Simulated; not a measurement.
# C3H10AlN: results and run times by method

C3H10AlN has 15 atoms, and is taken here as neutral and with spin multiplicity 1. A run at the CCSD(T)/def2-TZVPP level (306 basis functions) finished in 11 min, on 4 threads of an Arm Neoverse V2.

Neighbour distances include: Al–N 2.08 Å, Al–C 1.97 to 2.01 Å, C–N 1.50 Å, C–C 1.53 Å. Single points, computed with an electronic-structure code. Each one ran with 4 threads of an Arm Neoverse V2.

| Method | Basis | Energy (hartree) | Correlation energy (hartree) | HOMO–LUMO gap (eV) | Dipole (D) | Wall time | Notes |
| --- | --- | --- | --- | --- | --- | --- | --- |
| PBE-D4 | def2-TZVPP (306 functions) | −417.24152 | – | 4.87 | 3.96 | 2.9 s | also forces |
| r²SCAN-D4 | def2-TZVPP (306 functions) | −417.48128 | – | 5.74 | 4.01 | 5.5 s | also forces |
| PBE0-D4 | def2-TZVPP (306 functions) | −417.29384 | – | 6.90 | – | 3.3 s |  |
| ωB97M-V | def2-TZVPP (306 functions) | −417.49860 | – | 10.52 | 4.01 | 13 s | also forces |
| ωB97X-V | def2-TZVPP (306 functions) | −417.52492 | – | 11.11 | – | 9.0 s |  |
| B2PLYP | def2-TZVPP (306 functions) | −417.33277 | – | – | – | 6.0 s | 9 frozen orbitals |
| MP2 | def2-QZVPP (598 functions) | −416.78663 | −0.88806 | – | – | 31 s | 9 frozen orbitals |
| CCSD(T) | def2-TZVPP (306 functions) | −416.80556 | −0.92243 | – | – | 11 min | 9 frozen orbitals |

On like hardware and at like settings, r²SCAN-D4/def2-TZVPP took about 1.9 times as long as PBE-D4/def2-TZVPP, and ωB97M-V/def2-TZVPP about 4.5 times. No ratio to PBE-D4/def2-TZVPP is drawn for the other higher levels, since the runs differ in settings.

The CCSD(T)/def2-TZVPP run was launched with `dft run in.yaml --threads 4 --pin off --events-out ev --progress --plain --max-ram 10444MiB`.

Each time is the wall time of a single run on a host shared with other jobs, which makes it rough. The program was a development build of December 2026, and later builds may differ in speed. Unless noted, its times include a search for a lower state from other starts. The results hold for the settings shown, and need not be converged.
